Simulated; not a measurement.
# The cost of calculations on Mo4BSi8

The system is a supercell of composition Mo4BSi8. A run at the r²SCAN level (13 atoms, 4×4×3 k mesh) needed 7.9 s, on 8 threads of an Arm Neoverse V1. Every run below took under ten seconds.

Cell: 13 atoms, edges of 4.549, 4.549 and 7.873 Å, angles of 90°, 12.54 Å³ per atom. Single points with forces, run with an electronic-structure code. Settings: a 4×4×3 k mesh; no spin polarisation. Hardware for each run: 8 threads of an Arm Neoverse V1.

| Method | Basis | Gap (eV) | Largest force (eV/Å) | Wall time |
| --- | --- | --- | --- | --- |
| LDA | PAW (an earlier set), 420 eV | none | 0.095 | 4.5 s |
| PBEsol | PAW (an earlier set), 420 eV | none | 0.074 | 4.7 s |
| r²SCAN | PAW (an earlier set), 500 eV | none | 0.150 | 7.9 s |

No ratio to LDA is drawn for r²SCAN, since the runs differ in settings.

The r²SCAN run was launched with `dft run input.yaml --threads 8 --pin off --max-ram 19783MiB --backend cpu --events-out ev --progress --plain --runs-dir out`.

Times are wall-clock times, each measured once on a shared host, where other jobs can slow it. The program was a development build of December 2026, and later builds may differ in speed. Results belong to these settings; their convergence is not shown here.
